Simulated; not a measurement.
# C2H8MoN2O at 2 levels of theory: results, times and hardware

C2H8MoN2O has 14 atoms, and is taken here with a charge of −1 and with spin multiplicity 2. A run at the PBE0/def2-SVPD level (201 basis functions) needed 24 s, on 2 threads of an Intel Xeon at 2.5 GHz (Skylake/Cascade Lake).

Neighbour distances include: Mo–O 1.86 Å, Mo–N 1.72 Å, Mo–C 2.11 Å, C–O 1.39 Å. Single point, computed with an electronic-structure code. Settings: def2-SVPD (201 functions); unrestricted; no search from other starts; core potential. PBE0 took 24 s on 2 threads of an Intel Xeon at 2.5 GHz (Skylake/Cascade Lake). Result: energy −333.48906 hartree.

Another geometry was used too. Neighbour distances include: Mo–O 2.09 Å, Mo–N 1.93 to 1.94 Å, Mo–C 2.37 Å, C–O 1.57 Å. The geometry need not be a minimum. Single point, computed with an electronic-structure code. Settings: def2-SVP (141 functions); unrestricted; core potential. BHLYP took 13 s on 4 threads of an Arm Neoverse V2. Result: energy −333.34421 hartree.

⟨S²⟩ of the unrestricted determinant reaches 0.95, against 0.75 for a pure spin state.

The PBE0/def2-SVPD run was launched with `dft run input.yaml --threads 2 --pin off --max-ram 6090MiB --events-out events.jsonl --progress --plain --runs-dir runs`.

Each time is the wall time of a single run on a host shared with other jobs, which makes it rough. The times of the program are those of a development build of December 2026. Unless noted, its times include a search for a lower state from other starts. The results hold for the settings shown, and need not be converged.
